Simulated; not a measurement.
# Timings for Ag2Se: PBE, RPA@PBE and more

Ag2Se has 3 atoms, and is taken here as neutral and with spin multiplicity 5, which need not be its ground state. A run at the RPA@PBE/def2-TZVP level (128 basis functions) took 4.1 s, on 4 threads of an Arm Neoverse V2, building on an earlier run. Every run below took under a minute.

Neighbour distances: Ag–Ag 2.73 Å, Ag–Se 2.66 Å. Single points, run with an electronic-structure code. Settings: def2-TZVP (128 functions); unrestricted; core potential; started from an earlier run. Each one ran with 4 threads of an Arm Neoverse V2.

| Method | Energy (hartree) | Correlation energy (hartree) | Wall time | Notes |
| --- | --- | --- | --- | --- |
| BLYP-D4 | −2695.44317 | – | 2.4 s | no search from other starts |
| PBE-D4 | −2695.12915 | – | 2.1 s | no search from other starts |
| r²SCAN-D4 | −2695.54614 | – | 6.5 s | no search from other starts |
| HF | −2692.01026 | – | 1.9 s | no search from other starts |
| PBE0-D4 | −2695.15293 | – | 6.0 s |  |
| r²SCAN0-D4 | −2695.44815 | – | 7.5 s | no search from other starts |
| ωB97M-V | −2695.16266 | – | 15 s | no search from other starts |
| B2PLYP | −2694.76938 | – | 6.5 s | 9 frozen orbitals; no search from other starts |
| RPA@PBE | −2693.55426 | −1.64447 | 4.1 s | 9 frozen orbitals; no search from other starts |

No ratio to PBE-D4 is drawn for the higher levels, because of different settings or a start from an earlier run.

The RPA@PBE run was launched with `dft run in.yaml --threads 4 --pin off --events-out ev --progress --plain --max-ram 3916MiB`.

Each time is the wall time of a single run on a host shared with other jobs, which makes it rough. The program was a development build of December 2026, and later builds may differ in speed. Unless noted, its times include a search for a lower state from other starts. Results belong to these settings; their convergence is not shown here.
